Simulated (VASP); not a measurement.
# Timings for OsO2: PBE and r²SCAN

The system is a slab of composition OsO2. A run at the r²SCAN level (3 atoms, 18×18×1 k mesh) needed 6.3 min in VASP, with 1 MPI rank on an Intel Xeon 6975P-C (Granite Rapids). Every run below took under ten minutes.

Cell: 3 atoms, edges of 2.741, 2.741 and 32.000 Å, angles of 90°, 90° and 120°. Single points with forces and stress, run with VASP 6.6.1. Settings: plane waves to 520 eV with PAW (O, Os); an 18×18×1 k mesh; no spin polarisation. Each run used 1 MPI rank on an Intel Xeon 6975P-C (Granite Rapids).

| Method | Gap (eV) | Largest force (eV/Å) | Wall time | Notes |
| --- | --- | --- | --- | --- |
| PBE-D3(BJ) | none | 0.196 | 1.9 min | also fields on a grid |
| r²SCAN | none | 0.330 | 6.3 min |  |

No cost ratio is given, since the runs differ in settings. The time of r²SCAN includes a first step with PBE, which took 65 s.

Each step of the r²SCAN run was launched with `mpirun -np 1 vasp_std > vasp.out`.

Each time is the wall time of a single run on a host shared with other jobs, which makes it rough. The results hold for the settings shown, and need not be converged.
